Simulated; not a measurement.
# How long does PBE0 take for TiCl4?

TiCl4 has 5 atoms, and is taken here with a charge of −1 and with spin multiplicity 2. A run at the PBE0-D4/def2-TZVPD level (232 basis functions) took 47 s, on 2 threads of an Intel Xeon 6975P-C (Granite Rapids), building on an earlier run.

Neighbour distances: Ti–Cl 2.17 Å. Single points, run with an electronic-structure code. Settings: def2-TZVPD (232 functions); unrestricted; no search from other starts; started from an earlier run. Each one ran with 2 threads of an Intel Xeon 6975P-C (Granite Rapids).
- PBE-D4: 10 s; energy −2689.72792 hartree
- r²SCAN-D4: 25 s; energy −2690.55065 hartree
- PBE0-D4: 47 s; energy −2689.89264 hartree

No ratio to PBE-D4 is drawn for r²SCAN-D4 or PBE0-D4, because of a start from an earlier run. The highest filled level lies above zero in at least one run, where the extra charge is then held only by the finite basis.

The PBE0-D4 run was launched with `dft run in.yaml --threads 2 --pin off --events-out ev --progress --plain --max-ram 4352MiB`.

Each time is the wall time of a single run on a host shared with other jobs, which makes it rough. The program was a development build of December 2026, and later builds may differ in speed. The results hold for the settings shown, and need not be converged.
